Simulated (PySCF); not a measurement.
C6H7NO at 3 levels of theory: results, times and hardware

C6H7NO (SMILES O=CNC1C=CC=C1) has 15 atoms, and is taken here as neutral and with spin multiplicity 1. An NMR calculation at the PBE0/pcSseg-1 level (171 basis functions) needed 18 s in PySCF, on 1 thread of an Intel Xeon 6975P-C (Granite Rapids). Every run below took under a minute.

Neighbour distances include: C–O 1.21 Å, C–N 1.34 to 1.45 Å, C–C 1.34 to 1.50 Å, N–H 1.01 Å. NMR calculations with field gradients, computed with PySCF 2.14.0 (with in-house routines). Settings: density fitting. Hardware for each run: 1 thread of an Intel Xeon 6975P-C (Granite Rapids).

Method  Basis                     Mean C shielding (ppm)  Mean H shielding (ppm)  HOMO–LUMO gap (eV)  Wall time  Notes
LDA     6-311G** (186 functions)  51.0                    25.04                   3.53                22 s       also a triplet excitation
PBE     pcSseg-1 (171 functions)  52.0                    25.20                   3.55                26 s       also a triplet excitation
PBE0    pcSseg-1 (171 functions)  54.4                    25.27                   5.54                18 s

No ratio to PBE/pcSseg-1 is drawn for PBE0/pcSseg-1, since the runs differ in settings.

Times are wall-clock times, each measured once on a shared host, where other jobs can slow it. Results belong to these settings; their convergence is not shown here.
